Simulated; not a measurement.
# C2H10OSi3 at 3 levels of theory: results, times and hardware

C2H10OSi3 (SMILES C[SiH](C=O)[SiH2][SiH3]) has 16 atoms, and is taken here as neutral and with spin multiplicity 1. A run at the CCSD(T)/def2-SVP level (146 basis functions) needed 32 s, on 2 threads of an Arm Neoverse V2.

Neighbour distances include: Si–Si 2.35 Å, Si–C 1.88 to 1.94 Å, C–O 1.22 Å, Si–H 1.49 to 1.50 Å. Single points, run with an electronic-structure code. Each run used 2 threads of an Arm Neoverse V2.
- MP2 (def2-TZVPP, 359 functions; 18 frozen orbitals): 14 s; energy −1024.23394 hartree, correlation energy −0.94136 hartree
- CCSD(T) (def2-SVP, 146 functions; 18 frozen orbitals): 32 s; energy −1023.67451 hartree, correlation energy −0.86860 hartree

No cost ratio is given, since the runs differ in settings.

Another geometry was used too. Neighbour distances include: Si–Si 2.32 Å, Si–C 1.91 to 1.93 Å, C–O 1.21 Å, Si–H 1.46 to 1.48 Å. Single point, computed with an electronic-structure code. Settings: def2-SVP (146 functions); no search from other starts. r²SCAN-D4 took 3.3 s on 2 threads of an Arm Neoverse V2. Result: energy −1025.34765 hartree, HOMO–LUMO gap 3.33 eV.

The CCSD(T)/def2-SVP run was launched with `dft run input.yaml --threads 2 --pin off --max-ram 5220MiB --events-out events.jsonl --progress --plain --runs-dir runs`.

Times are wall-clock times, each measured once on a host shared with other jobs, which makes it rough. The times of the program are those of a development build of December 2026. Unless noted, its times include a search for a lower state from other starts. Results belong to these settings; their convergence is not shown here.
